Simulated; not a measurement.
# YH3O3: results and run times by method

The system is a crystal of composition YH3O3. A run at the r²SCAN level (14 atoms, 4×6×4 k mesh) took 37 s, on 1 thread of an Intel Xeon Platinum 8488C (Sapphire Rapids). Every run below took under a minute.

Cell: 14 atoms, space group P2_1/m, edges of 6.333, 3.515 and 6.440 Å, angles of 90°, 118.5° and 90°, 9.00 Å³ per atom. Single points with forces and stress, run with an electronic-structure code. Settings: a 4×6×4 k mesh; no spin polarisation.

| Method | Basis | Gap (eV) | Pressure (GPa) | Largest force (eV/Å) | Wall time | Hardware | Notes |
| --- | --- | --- | --- | --- | --- | --- | --- |
| PBE-D3(BJ) | PAW, 420 eV | 3.98 | −3.1 | 0.139 | 6.5 s | 2 threads, AMD EPYC 7R13 (Zen 3) |  |
| r²SCAN | PAW, 500 eV | 4.53 | −4.4 | 0.469 | 37 s | 1 thread, Intel Xeon Platinum 8488C (Sapphire Rapids) | also populations, fields on a grid and field gradients |

No cost ratio is given, since the runs differ in hardware and settings.

The r²SCAN run was launched with `dft run input.yaml --threads 1 --pin off --max-ram 2560MiB --backend cpu --events-out ev --progress --plain --runs-dir out`.

Times are wall-clock times, each measured once on a shared host, where other jobs can slow it. The program was a development build of December 2026, and later builds may differ in speed. Gaps are read on the k mesh, which can miss the band edges. Results belong to these settings; their convergence is not shown here.
